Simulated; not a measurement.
# What LDA and PBE0 cost for TaH3O2Cl3F

TaH3O2Cl3F has 10 atoms, and is taken here as neutral and with spin multiplicity 1. A geometry optimisation at the PBE0-D4/def2-SVP level (143 basis functions) finished in 3.6 min, on 4 threads of an Arm Neoverse V1. Every run below took under five minutes.

Neighbour distances at the start: Ta–Cl 2.27 to 2.34 Å, Ta–F 1.91 Å, Ta–O 1.89 Å, O–H 0.96 to 0.98 Å. No bond of normal length joins TaHOCl3F and H2O, which come within 2.12 Å. Geometry optimisation, run with an electronic-structure code. Settings: def2-SVP (143 functions); core potential. PBE0-D4 took 3.6 min on 4 threads of an Arm Neoverse V1. Result: energy −1688.71159 hartree, dipole 4.84 D.

Neighbour distances at the start: Ta–Cl 2.25 to 2.44 Å, Ta–F 1.87 Å, Ta–O 1.86 Å, O–H 0.98 to 0.99 Å. No bond of normal length joins TaHOCl3F and H2O, which come within 2.57 Å. Geometry optimisation, computed with an electronic-structure code. Settings: def2-SVP (143 functions); core potential. LDA took 21 s on 4 threads of an Arm Neoverse V1. Result: energy −1683.15442 hartree, dipole 3.98 D.

The PBE0-D4 run was launched with `dft run input.yaml --threads 4 --pin off --max-ram 5120MiB --backend cpu --events-out ev --progress --plain --runs-dir out`.

Each time is the wall time of a single run on a shared host, where other jobs can slow it. The program was a development build of December 2026, and later builds may differ in speed. Unless noted, its times include a search for a lower state from other starts. Results belong to these settings; their convergence is not shown here.
